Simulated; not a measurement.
GaPNHO: results and run times by method

GaPNHO has 5 atoms, and is taken here as neutral and with spin multiplicity 1. A run at the r²SCAN-D4/def2-SVP level (83 basis functions) took 1.4 s, on 2 threads of an Arm Neoverse V1. Every run below took under ten seconds.

Neighbour distances: Ga–O 1.74 Å, P–N 1.47 Å, O–H 0.95 Å. No bond of normal length joins GaHO and PN, which come within 2.54 Å. Single points, run with an electronic-structure code. Each one ran with 2 threads of an Arm Neoverse V1.

Method     Basis                    Energy (hartree)  Wall time  Notes
r²SCAN-D4  def2-SVP (83 functions)  −2396.19567       1.4 s      no search from other starts
HF         STO-3G (38 functions)    −2365.83229       0.44 s

No ratio is drawn from the two times, since the runs differ in settings.

The r²SCAN-D4/def2-SVP run was launched with:
    dft run input.yaml --threads 2 --pin off --max-ram 4350MiB --events-out events.jsonl --progress --plain --runs-dir runs

Each time is the wall time of a single run on a host shared with other jobs, which makes it rough. The program was a development build of December 2026, and later builds may differ in speed. Unless noted, its times include a search for a lower state from other starts. Results belong to these settings; their convergence is not shown here.
